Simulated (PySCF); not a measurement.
Timings for YbN3H9: PBE, B3LYP and more

YbN3H9 has 13 atoms, and is taken here with a charge of +2 and with spin multiplicity 1. A run at the B3LYP level (118 basis functions) finished in 7.5 s in PySCF, on 2 threads of an Arm Neoverse V1, building on an earlier run.

Neighbour distances: Yb–N 2.58 Å, N–H 1.03 Å. Single points with forces, run with PySCF 2.14.0. Settings: Yb lcecp-0-SVP with ECP60, N def2-SVP, H def2-SVP (118 functions); density fitting; 14 f electrons in the core, outside the multiplicity; started from an earlier run. Each run used 2 threads of an Arm Neoverse V1.

Method  Energy (hartree)  HOMO–LUMO gap (eV)  Wall time
r²SCAN  −202.02318        7.20                12 s
HF      −200.69518        14.73               3.5 s
B3LYP   −202.12978        7.81                7.5 s
ωB97X   −202.10006        13.08               9.9 s

No ratio to r²SCAN is drawn for B3LYP or ωB97X, because of a start from an earlier run.

Another geometry was used too. Neighbour distances: Yb–N 2.57 Å, N–H 1.03 Å. Single point with forces, run with PySCF 2.14.0. Settings: Yb lcecp-0-SVP with ECP60, N def2-SVP, H def2-SVP (118 functions); density fitting; 14 f electrons in the core, outside the multiplicity; started from an earlier run. PBE took 8.1 s on 2 threads of an Arm Neoverse V1. Result: energy −201.89801 hartree, HOMO–LUMO gap 6.16 eV.

The B3LYP run was launched with:
    OMP_NUM_THREADS=2 python run.py

Each time is the wall time of a single run on a shared host, where other jobs can slow it. Results belong to these settings; their convergence is not shown here.
